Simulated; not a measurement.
What r²SCAN and CCSD(T) cost for C6H5B

C6H5B (SMILES C#CC1=CBC=C1) has 12 atoms, and is taken here as neutral and with spin multiplicity 1. A run at the CCSD(T)/def2-SVP level (123 basis functions) needed 24 s, on 2 threads of an Intel Xeon Platinum 8488C (Sapphire Rapids).

Neighbour distances: C–C 1.22 to 1.53 Å, B–C 1.57 to 1.59 Å, C–H 1.07 to 1.10 Å, B–H 1.21 Å. Single points, computed with an electronic-structure code. Each run used 2 threads of an Intel Xeon Platinum 8488C (Sapphire Rapids).

Method   Basis                       Energy (hartree)  Correlation energy (hartree)  Wall time  Notes
MP2      def2-TZVPP (287 functions)  −255.78279        −1.01061                      15 s       7 frozen orbitals
CCSD(T)  def2-SVP (123 functions)    −255.41957        −0.92607                      24 s       7 frozen orbitals

No ratio is drawn from the two times, since the runs differ in settings.

Another geometry was used too. Neighbour distances: C–C 1.20 to 1.50 Å, B–C 1.56 to 1.58 Å, C–H 1.05 to 1.08 Å, B–H 1.17 Å. Single point, run with an electronic-structure code. Settings: def2-SVP (123 functions); no search from other starts. r²SCAN-D4 took 1.7 s on 2 threads of an Intel Xeon Platinum 8488C (Sapphire Rapids). Result: energy −256.01194 hartree, HOMO–LUMO gap 1.80 eV.

The CCSD(T)/def2-SVP run was launched with:
    dft run input.yaml --threads 2 --pin off --max-ram 5220MiB --events-out events.jsonl --progress --plain --runs-dir runs

Each time is the wall time of a single run on a host shared with other jobs, which makes it rough. The program was a development build of December 2026, and later builds may differ in speed. Unless noted, its times include a search for a lower state from other starts. The results hold for the settings shown, and need not be converged.
